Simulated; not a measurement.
# What BLYP and CCSD(T) cost for C3H6ClFO

C3H6ClFO (SMILES FCOCCCl) has 12 atoms, and is taken here as neutral and with spin multiplicity 1. A run at the CCSD(T)/def2-TZVPP level (281 basis functions) needed 2.3 min, on 4 threads of an AMD EPYC 9R45 (Zen 5).

Neighbour distances include: C–Cl 1.78 Å, C–F 1.38 Å, C–O 1.36 to 1.41 Å, C–C 1.50 Å. Single points, run with an electronic-structure code. Each run used 4 threads of an AMD EPYC 9R45 (Zen 5).

| Method | Basis | Energy (hartree) | Correlation energy (hartree) | HOMO–LUMO gap (eV) | Dipole (D) | Wall time | Notes |
| --- | --- | --- | --- | --- | --- | --- | --- |
| BLYP-D4 | def2-TZVPP (281 functions) | −753.25474 | – | 6.61 | – | 1.3 s |  |
| revPBE-D4 | def2-TZVPP (281 functions) | −753.17012 | – | 6.67 | – | 1.3 s |  |
| B97M-V | def2-TZVPP (281 functions) | −753.14427 | – | 7.42 | – | 4.9 s |  |
| r²SCAN-D4 | def2-TZVPP (281 functions) | −753.14385 | – | 7.31 | 1.13 | 2.8 s | also forces |
| BHLYP-D4 | def2-TZVPP (281 functions) | −753.18301 | – | 11.48 | – | 2.0 s |  |
| HSE06-D4 | def2-TZVPP (281 functions) | −752.83873 | – | 8.44 | – | 2.2 s |  |
| PBE0-D4 | def2-TZVPP (281 functions) | −752.86129 | – | 9.24 | – | 2.1 s |  |
| PBE-QIDH | def2-TZVPP (281 functions) | −752.73243 | – | – | – | 3.7 s | 10 frozen orbitals |
| MP2 | def2-QZVPP (535 functions) | −752.32948 | −1.28056 | – | – | 14 s | 10 frozen orbitals |
| RPA@PBE | def2-TZVPP (281 functions) | −752.84243 | −1.88923 | – | – | 3.0 s | 10 frozen orbitals |
| CCSD(T) | def2-TZVPP (281 functions) | −752.29990 | −1.27702 | – | – | 2.3 min | 10 frozen orbitals |

At the same numerical settings on the same kind of machine, PBE-QIDH/def2-TZVPP took about 2.9 times as long as BLYP-D4/def2-TZVPP, RPA@PBE/def2-TZVPP about 2.3 times and CCSD(T)/def2-TZVPP about 100 times. No ratio to BLYP-D4/def2-TZVPP is drawn for r²SCAN-D4/def2-TZVPP or MP2/def2-QZVPP, since the runs differ in settings.

Times are wall-clock times, each measured once on a host shared with other jobs, which makes it rough. The times of the program are those of a development build of December 2026. Unless noted, its times include a search for a lower state from other starts. The results hold for the settings shown, and need not be converged.
